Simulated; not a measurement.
# Al6S9: results and run times by method

Al6S9 has 15 atoms, and is taken here with a charge of −1 and with spin multiplicity 2. A run at the PBE0-D4/def2-SVP level (270 basis functions) needed 39 s, on 4 threads of an Arm Neoverse V2. Every run below took under a minute.

Neighbour distances: Al–S 2.16 to 2.64 Å, Al–Al 2.73 to 3.02 Å. Single points, run with an electronic-structure code. Settings: def2-SVP (270 functions); unrestricted; no search from other starts. Each run used 4 threads of an Arm Neoverse V2.
- PBE-D4 (started from an earlier run): 19 s; energy −5035.40087 hartree
- PBE0-D4: 39 s; energy −5035.83406 hartree

No ratio is drawn from the two times, since the runs differ in settings.

The PBE0-D4 run was launched with `dft run in.yaml --threads 4 --pin off --events-out ev --progress --plain --max-ram 6963MiB`.

Each time is the wall time of a single run on a host shared with other jobs, which makes it rough. The times of the program are those of a development build of December 2026. The results hold for the settings shown, and need not be converged.
